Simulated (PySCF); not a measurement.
# CH8Ge2O2 at 2 levels of theory: results, times and hardware

CH8Ge2O2 (SMILES [GeH3][O]C[O][GeH3]) has 13 atoms, and is taken here as neutral and with spin multiplicity 1. An NMR calculation at the PBE0/pcSseg-1 level (173 basis functions) finished in 26 s in PySCF, on 1 thread of an Arm Neoverse V2. Every run below took under a minute.

Neighbour distances: Ge–O 1.76 to 1.78 Å, C–O 1.37 to 1.40 Å, Ge–H 1.49 to 1.50 Å, C–H 1.10 Å. NMR calculation with field gradients, run with PySCF 2.14.0 (with in-house routines). Settings: pcSseg-1 (173 functions); density fitting. PBE0 took 26 s on 1 thread of an Arm Neoverse V2. Result: mean C shielding 91.9 ppm, mean H shielding 26.82 ppm, HOMO–LUMO gap 7.44 eV.

The geometry is the same as above. TDDFT calculation with polarisability, computed with PySCF 2.14.0 (with in-house routines). Settings: aug-pcseg-1 (213 functions); density fitting; continuum solvent, benzene. BLYP (1 singlet and 2 triplets; Tamm–Dancoff) took 22 s on 1 thread of an Arm Neoverse V2. Result: lowest singlet excitation 4.88 eV, HOMO–LUMO gap 4.87 eV.

Times are wall-clock times, each measured once on a shared host, where other jobs can slow it. The results hold for the settings shown, and need not be converged.
